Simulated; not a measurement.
# HfH2Cl3F at 2 levels of theory: results, times and hardware

HfH2Cl3F has 7 atoms, and is taken here as neutral and with spin multiplicity 1. A geometry optimisation at the PBE0-D4/def2-SVP level (110 basis functions) took 29 s, on 2 threads of an Arm Neoverse V2. Every run below took under a minute.

Neighbour distances at the start: Hf–Cl 2.33 Å, Hf–F 1.94 Å, H–H 0.72 Å. No bond of normal length joins HfCl3F and H2, which come within 2.13 Å. Geometry optimisation, computed with an electronic-structure code. Settings: def2-SVP (110 functions); core potential. PBE0-D4 took 29 s on 2 threads of an Arm Neoverse V2. Result: energy −1528.89264 hartree, dipole 0.43 D.

Neighbour distances at the start: Hf–Cl 2.34 to 2.47 Å, Hf–F 1.89 Å, H–H 0.72 Å. No bond of normal length joins HfCl3F and H2, which come within 2.58 Å. Geometry optimisation, computed with an electronic-structure code. Settings: def2-SVP (110 functions); core potential. r²SCAN-D4 took 27 s on 4 threads of an Intel Xeon Platinum 8488C (Sapphire Rapids). Result: energy −1529.35610 hartree, dipole 1.33 D.

The PBE0-D4 run was launched with `dft run input.yaml --threads 2 --pin off --max-ram 3072MiB --backend cpu --events-out ev --progress --plain --runs-dir out`.

Each time is the wall time of a single run on a shared host, where other jobs can slow it. The times of the program are those of a development build of December 2026. Unless noted, its times include a search for a lower state from other starts. Results belong to these settings; their convergence is not shown here.
